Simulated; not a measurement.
C2H5BF: results and run times by method

C2H5BF (SMILES C[CH]BF) has 9 atoms, and is taken here as neutral and with spin multiplicity 2. A run at the CCSD(T)/def2-SVP level (81 basis functions) took 9.6 s, on 2 threads of an Arm Neoverse V1.

Neighbour distances include: B–F 1.34 Å, C–C 1.49 Å, B–C 1.53 Å, C–H 1.10 to 1.11 Å. Single points, run with an electronic-structure code. Settings: unrestricted. Hardware for each run: 2 threads of an Arm Neoverse V1.

Method   Basis                       Energy (hartree)  Correlation energy (hartree)  Dipole (D)  Wall time  Notes
PBE0     def2-TZVPD (196 functions)  −203.76969        –                             2.02        6.6 s      also forces
MP2      def2-TZVPP (194 functions)  −203.54272        −0.66282                      –           3.6 s      4 frozen orbitals
CCSD(T)  def2-SVP (81 functions)     −203.22112        −0.58003                      –           9.6 s      4 frozen orbitals

No ratio to PBE0/def2-TZVPD is drawn for MP2/def2-TZVPP or CCSD(T)/def2-SVP, since the runs differ in settings.

Another geometry was used too. Neighbour distances include: B–F 1.34 Å, C–C 1.47 Å, B–C 1.51 Å, C–H 1.08 to 1.09 Å. Single point, run with an electronic-structure code. Settings: def2-SVP (81 functions); unrestricted; no search from other starts. r²SCAN-D4 took 1.9 s on 2 threads of an Arm Neoverse V1. Result: energy −203.65288 hartree.

The CCSD(T)/def2-SVP run was launched with:
    dft run input.yaml --threads 2 --pin off --max-ram 4350MiB --events-out events.jsonl --progress --plain --runs-dir runs

Times are wall-clock times, each measured once on a host shared with other jobs, which makes it rough. The program was a development build of December 2026, and later builds may differ in speed. Unless noted, its times include a search for a lower state from other starts. The results hold for the settings shown, and need not be converged.
